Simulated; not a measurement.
NbHOF4 at 2 levels of theory: results, times and hardware

NbHOF4 has 7 atoms, and is taken here with a charge of +1 and with spin multiplicity 2. A run at the PBE0/def2-TZVPD level (249 basis functions) finished in 73 s, on 2 threads of an Arm Neoverse V1. Every run below took under five minutes.

Neighbour distances: Nb–F 1.85 to 1.88 Å, Nb–O 1.84 Å, O–H 0.96 Å. Single point, computed with an electronic-structure code. Settings: def2-TZVPD (249 functions); unrestricted; core potential. PBE0 took 73 s on 2 threads of an Arm Neoverse V1. Result: energy −531.74032 hartree.

Another geometry was used too. Neighbour distances: Nb–F 1.79 to 2.10 Å, Nb–O 1.77 Å, O–H 1.05 Å. The geometry need not be a minimum. Single point with forces, computed with an electronic-structure code. Settings: def2-mTZVPP (158 functions); unrestricted; core potential. r²SCAN took 53 s on 4 threads of an Arm Neoverse V2. Result: energy −532.02523 hartree.

The PBE0/def2-TZVPD run was launched with:
    dft run input.yaml --threads 2 --pin off --max-ram 5220MiB --events-out events.jsonl --progress --plain --runs-dir runs

Each time is the wall time of a single run on a shared host, where other jobs can slow it. The times of the program are those of a development build of December 2026. Unless noted, its times include a search for a lower state from other starts. The results hold for the settings shown, and need not be converged.
